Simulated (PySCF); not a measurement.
How long does PBE0 take for C7H5FO?

C7H5FO (SMILES O=Cc1ccccc1F) has 14 atoms, and is taken here as neutral and with spin multiplicity 1. An NMR calculation at the PBE0/pcSseg-2 level (394 basis functions) finished in 2.6 min in PySCF, on 2 threads of an Intel Xeon at 2.5 GHz. Every run below took under five minutes.

Neighbour distances: C–F 1.34 Å, C–O 1.21 Å, C–C 1.38 to 1.48 Å, C–H 1.08 to 1.10 Å. NMR calculations, computed with PySCF 2.14.0 (with in-house routines). Settings: pcSseg-2 (394 functions); density fitting. Hardware for each run: 2 threads of an Intel Xeon at 2.5 GHz.

Method   Mean C shielding (ppm)  Mean H shielding (ppm)  HOMO–LUMO gap (eV)  Wall time  Notes
KT3      44.8                    23.45                   3.25                3.3 min
B97-2    38.0                    23.25                   5.22                2.5 min
PBE0     35.7                    23.07                   5.55                2.6 min    also field gradients
ωB97X-D  34.2                    23.17                   9.11                2.6 min

With matching settings and hardware, ωB97X-D took about 0.80 times as long as KT3. A ratio under one can come from fewer iterations or a quieter host. No ratio to KT3 is drawn for PBE0, since the runs differ in settings.

Each time is the wall time of a single run on a shared host, where other jobs can slow it. The results hold for the settings shown, and need not be converged.
